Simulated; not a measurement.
# The cost of calculations on ReFe3

The system is a crystal of composition ReFe3. A relaxation of cell and atoms at the r²SCAN level (4 atoms, 6×6×6 k mesh) needed 53 s, on 1 thread of an Intel Xeon 6975P-C (Granite Rapids). Every run below took under five minutes.

Starting cell: 4 atoms, space group Pm-3m, edges of 3.561 Å, angles of 90°, 11.29 Å³ per atom. Relaxations of cell and atoms, run with an electronic-structure code. Further output: populations. Settings: spin-polarised.
- PBE (plane waves to 420 eV with PAW; 14×14×14 mesh): 2.6 min on 1 thread of an Arm Neoverse V2; relaxed volume 11.43 Å³/atom, no gap, net moment 0.56 μB
- r²SCAN (plane waves to 500 eV with PAW; 6×6×6 mesh): 53 s on 1 thread of an Intel Xeon 6975P-C (Granite Rapids); relaxed volume 11.90 Å³/atom, no gap, net moment 5.14 μB

No cost ratio is given, since the runs differ in hardware and settings.

The r²SCAN run was launched with `dft run input.yaml --threads 1 --pin off --max-ram 3072MiB --backend cpu --events-out ev --progress --plain --runs-dir out`.

Each time is the wall time of a single run on a shared host, where other jobs can slow it. The program was a development build of December 2026, and later builds may differ in speed. With spin, its times can include a search for a lower state. Some runs may not have reached the lowest state. The results hold for the settings shown, and need not be converged.
